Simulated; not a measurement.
# C3H6F2Si: results and run times by method

C3H6F2Si (SMILES FC1(F)CC[SiH2]1) has 12 atoms, and is taken here as neutral and with spin multiplicity 1. A run at the CCSD(T)/def2-TZVPP level (281 basis functions) finished in 5.1 min, on 4 threads of an Arm Neoverse V2.

Neighbour distances include: Si–C 1.89 to 1.93 Å, C–F 1.35 to 1.37 Å, C–C 1.53 to 1.55 Å, Si–H 1.49 Å. Single points, run with an electronic-structure code. Each run used 4 threads of an Arm Neoverse V2.

| Method | Basis | Energy (hartree) | Correlation energy (hartree) | HOMO–LUMO gap (eV) | Dipole (D) | Wall time | Notes |
| --- | --- | --- | --- | --- | --- | --- | --- |
| PBE-D4 | def2-TZVPP (281 functions) | −606.73661 | – | 5.56 | 2.28 | 2.8 s | also forces |
| r²SCAN-D4 | def2-TZVPP (281 functions) | −607.04751 | – | 6.18 | 2.39 | 6.0 s | also forces |
| B3LYP-D4 | def2-TZVPP (281 functions) | −607.26288 | – | 7.36 | 2.49 | 5.5 s | also forces |
| PBE0-D4 | def2-TZVPP (281 functions) | −606.77926 | – | 7.79 | – | 3.2 s |  |
| ωB97X-V | def2-TZVPP (281 functions) | −607.08316 | – | 12.13 | – | 8.5 s |  |
| B2PLYP | def2-TZVPP (281 functions) | −606.88604 | – | – | – | 6.5 s | 10 frozen orbitals |
| MP2 | def2-QZVPP (535 functions) | −606.24777 | −1.20621 | – | – | 26 s | 10 frozen orbitals |
| CCSD(T) | def2-TZVPP (281 functions) | −606.21863 | −1.19973 | – | – | 5.1 min | 10 frozen orbitals |

With matching settings and hardware, r²SCAN-D4/def2-TZVPP took about 2.2 times as long as PBE-D4/def2-TZVPP, and B3LYP-D4/def2-TZVPP about 2.0 times. No ratio to PBE-D4/def2-TZVPP is drawn for the other higher levels, since the runs differ in settings.

The CCSD(T)/def2-TZVPP run was launched with `dft run in.yaml --threads 4 --pin off --events-out ev --progress --plain --max-ram 10444MiB`.

Times are wall-clock times, each measured once on a shared host, where other jobs can slow it. The program was a development build of December 2026, and later builds may differ in speed. Unless noted, its times include a search for a lower state from other starts. Results belong to these settings; their convergence is not shown here.
